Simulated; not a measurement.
# Timings for Be6Te6: PBE, CCSD(T) and more

Be6Te6 has 12 atoms, and is taken here as neutral and with spin multiplicity 1. A run at the CCSD(T)/def2-SVP level (210 basis functions) needed 19 s, on one NVIDIA H100 GPU and 2 threads of an AMD EPYC 7R13 (Zen 3), building on an earlier run. Every run below took under a minute.

Neighbour distances: Be–Te 2.24 to 2.25 Å. Single points, computed with an electronic-structure code. Settings: no search from other starts; core potential; started from an earlier run. Each one ran with one NVIDIA H100 GPU and 2 threads of an AMD EPYC 7R13 (Zen 3).

| Method | Basis | Energy (hartree) | Correlation energy (hartree) | HOMO–LUMO gap (eV) | Dipole (D) | Wall time | Notes |
| --- | --- | --- | --- | --- | --- | --- | --- |
| PBE-D4 | def2-TZVP (414 functions) | −1696.89322 | – | 2.52 | – | 6.5 s | density fitting |
| r²SCAN-D4 | def2-TZVP (414 functions) | −1697.68674 | – | 2.94 | – | 9.0 s | density fitting |
| PBE0-D4 | def2-TZVP (414 functions) | −1697.04356 | – | 4.09 | 0.01 | 14 s | density fitting; also forces |
| r²SCANh-D4 | def2-TZVP (414 functions) | −1697.62364 | – | 3.50 | – | 9.0 s | density fitting |
| PBE-QIDH | def2-TZVP (414 functions) | −1696.06878 | – | – | – | 12 s | 24 frozen orbitals; density fitting |
| MP2 | def2-TZVP (414 functions) | −1693.48792 | −3.16843 | – | – | 11 s | 24 frozen orbitals |
| RPA@PBE | def2-TZVP (414 functions) | −1694.39121 | −4.17990 | – | – | 17 s | 24 frozen orbitals |
| CCSD(T) | def2-SVP (210 functions) | −1691.10929 | −0.94741 | – | – | 19 s | 24 frozen orbitals |

No ratio to PBE-D4/def2-TZVP is drawn for the higher levels, because of different settings or a start from an earlier run.

The CCSD(T)/def2-SVP run was launched with `dft run in.yaml --threads 2 --pin off --events-out ev --progress --plain --max-ram 32768MiB --backend cuda --devices 0, --max-vram 18GiB`.

Each time is the wall time of a single run on a host shared with other jobs, which makes it rough. Other jobs may have used the GPU too. The program was a development build of December 2026, and later builds may differ in speed. Results belong to these settings; their convergence is not shown here.
